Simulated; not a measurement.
# Sn2H2O3Cl2: results and run times by method

Sn2H2O3Cl2 (SMILES O[O+]=[Sn]([Cl])[OH+][Sn-2][Cl]) has 9 atoms, and is taken here as neutral and with spin multiplicity 1. A run at the r²SCAN-D4/def2-SVP level (140 basis functions) needed 5.4 s, on 2 threads of an Intel Xeon at 2.5 GHz (Skylake/Cascade Lake).

Neighbour distances: Sn–Cl 2.35 to 2.36 Å, Sn–O 2.25 to 2.37 Å, O–O 1.43 Å, O–H 0.96 to 0.97 Å. Single points, computed with an electronic-structure code. Hardware for each run: 2 threads of an Intel Xeon at 2.5 GHz (Skylake/Cascade Lake).
- r²SCAN-D4 (def2-SVP, 140 functions; no search from other starts; core potential): 5.4 s; energy −1575.50749 hartree
- HF (STO-3G, 89 functions): 4.8 s; energy −13058.55279 hartree

No ratio is drawn from the two times, since the runs differ in settings.

The r²SCAN-D4/def2-SVP run was launched with `dft run input.yaml --threads 2 --pin off --max-ram 4350MiB --events-out events.jsonl --progress --plain --runs-dir runs`.

Times are wall-clock times, each measured once on a host shared with other jobs, which makes it rough. The program was a development build of December 2026, and later builds may differ in speed. Unless noted, its times include a search for a lower state from other starts. Results belong to these settings; their convergence is not shown here.
